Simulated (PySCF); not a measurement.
Timings for C9H10: PBE0 and B3LYP

C9H10 (SMILES Cc1ccc2c(c1)CC2) has 19 atoms, and is taken here as neutral and with spin multiplicity 1. A TDDFT calculation at the B3LYP/def2-SVPD level (260 basis functions) finished in 2.1 min in PySCF, on 1 thread of an Intel Xeon at 2.5 GHz. Every run below took under five minutes.

Neighbour distances: C–C 1.38 to 1.57 Å, C–H 1.09 to 1.10 Å. TDDFT calculation with polarisability, computed with PySCF 2.14.0 (with in-house routines). Settings: def2-SVPD (260 functions); density fitting; continuum solvent, methanol. B3LYP (6 singlets) took 2.1 min on 1 thread of an Intel Xeon at 2.5 GHz. Result: lowest singlet excitation 5.06 eV, HOMO–LUMO gap 5.91 eV.

The geometry is the same as above. NMR calculation with field gradients, run with PySCF 2.14.0 (with in-house routines). Settings: pcSseg-1 (203 functions); density fitting; continuum solvent, methanol. PBE0 took 1.8 min on 1 thread of an Intel Xeon at 2.5 GHz. Result: mean C shielding 82.7 ppm, mean H shielding 27.03 ppm, HOMO–LUMO gap 6.37 eV.

Each time is the wall time of a single run on a shared host, where other jobs can slow it. Results belong to these settings; their convergence is not shown here.
